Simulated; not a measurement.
HfTiO4 at 4 levels of theory: results, times and hardware

The system is a crystal of composition HfTiO4. A run at the HSE06 level (12 atoms, 4×4×4 k mesh) took 91 s, on one NVIDIA H100 GPU and 2 threads of an AMD EPYC 7R13 (Zen 3). Every run below took under five minutes.

Cell: 12 atoms, space group P2_1, edges of 4.849, 4.957 and 5.106 Å, angles of 90°, 89.9° and 90°, 10.23 Å³ per atom. Single points with forces, stress and bands on a path, run with an electronic-structure code. Settings: no spin polarisation. Each run used one NVIDIA H100 GPU and 2 threads of an AMD EPYC 7R13 (Zen 3).

Method  Basis        k mesh  Gap (eV)  Pressure (GPa)  Largest force (eV/Å)  Wall time  Notes
PBE     PAW, 420 eV  6×6×6   2.73      5.9             0.079                 9.0 s      also fields on a grid
r²SCAN  PAW, 500 eV  6×6×6   3.10      0.0             0.002                 10 s
HSE06   PAW, 420 eV  4×4×4   4.32      −1.6            0.241                 91 s       also fields on a grid
PBE0    PAW, 420 eV  4×4×4   5.09      −1.6            0.256                 91 s

No ratio to PBE is drawn for r²SCAN, HSE06 or PBE0, since the runs differ in settings.

Starting cell: 12 atoms, space group P2_1, edges of 4.875, 4.929 and 5.049 Å, angles of 90°, 99.6° and 90°, 9.97 Å³ per atom. Relaxations of cell and atoms, computed with an electronic-structure code. Settings: a 4×4×4 k mesh; no spin polarisation. Each one ran with 4 threads of an Arm Neoverse N1.

Method  Basis        Relaxed volume (Å³/atom)  Gap (eV)  Wall time
PBE     PAW, 420 eV  10.87                     2.61      3.2 min
r²SCAN  PAW, 500 eV  10.56                     2.93      3.7 min

No cost ratio is given, since the runs differ in settings.

The r²SCAN (relaxation) run was launched with:
    dft run input.yaml --threads 4 --pin off --max-ram 10240MiB --backend cpu --events-out ev --progress --plain --runs-dir out

Each time is the wall time of a single run on a host shared with other jobs, which makes it rough. Other jobs may have used the GPU too. The times of the program are those of a development build of December 2026. Gaps are read on the k mesh, which can miss the band edges. The results hold for the settings shown, and need not be converged.
